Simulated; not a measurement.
# How long does CCSD(T) take for SiH3OI?

SiH3OI has 6 atoms, and is taken here as neutral and with spin multiplicity 1. A run at the CCSD(T)/def2-TZVPP level (165 basis functions) needed 52 s, on 2 threads of an Arm Neoverse V2. Every run below took under a minute.

Neighbour distances: Si–I 2.40 Å, Si–O 1.51 Å, Si–H 1.48 Å, H–H 0.75 Å. No bond of normal length joins SiHOI and H2, which come within 2.77 Å. Single points, computed with an electronic-structure code. Settings: def2-TZVPP (165 functions); core potential. Each one ran with 2 threads of an Arm Neoverse V2.

| Method | Energy (hartree) | Correlation energy (hartree) | HOMO–LUMO gap (eV) | Wall time | Notes |
| --- | --- | --- | --- | --- | --- |
| PBE-D4 | −664.04733 | – | – | 1.6 s |  |
| r²SCAN-D4 | −664.33847 | – | – | 3.1 s |  |
| B3LYP-D4 | −664.41264 | – | – | 2.1 s |  |
| PBE0-D4 | −664.09240 | – | 6.31 | 2.2 s |  |
| ωB97M-V | −664.21550 | – | – | 7.5 s |  |
| CCSD(T) | −663.13875 | −0.88998 | – | 52 s | 10 frozen orbitals |

At the same numerical settings on the same kind of machine, r²SCAN-D4 took about 1.9 times as long as PBE-D4, ωB97M-V about 4.7 times and CCSD(T) about 32 times.

The CCSD(T) run was launched with `dft run in.yaml --threads 2 --pin off --events-out ev --progress --plain --max-ram 4352MiB`.

Each time is the wall time of a single run on a shared host, where other jobs can slow it. The program was a development build of December 2026, and later builds may differ in speed. Unless noted, its times include a search for a lower state from other starts. Results belong to these settings; their convergence is not shown here.
